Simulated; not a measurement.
# ZnGeSiH5F at 2 levels of theory: results, times and hardware

ZnGeSiH5F has 9 atoms, and is taken here as neutral and with spin multiplicity 1. A run at the r²SCAN-D4/def2-SVP level (120 basis functions) needed 2.9 s, on 2 threads of an Intel Xeon Platinum 8259CL (Cascade Lake). Every run below took under ten seconds.

Neighbour distances include: Zn–Ge 2.72 Å, Ge–Si 2.41 Å, Zn–F 2.19 Å, Si–F 1.70 Å. Single points, run with an electronic-structure code. Each one ran with 2 threads of an Intel Xeon Platinum 8259CL (Cascade Lake).
- r²SCAN-D4 (def2-SVP, 120 functions; no search from other starts): 2.9 s; energy −4247.95443 hartree, HOMO–LUMO gap 2.76 eV
- HF (STO-3G, 55 functions): 6.0 s; energy −4195.46592 hartree

No ratio is drawn from the two times, since the runs differ in settings.

The r²SCAN-D4/def2-SVP run was launched with `dft run input.yaml --threads 2 --pin off --max-ram 4350MiB --events-out events.jsonl --progress --plain --runs-dir runs`.

Times are wall-clock times, each measured once on a shared host, where other jobs can slow it. The times of the program are those of a development build of December 2026. Unless noted, its times include a search for a lower state from other starts. Results belong to these settings; their convergence is not shown here.
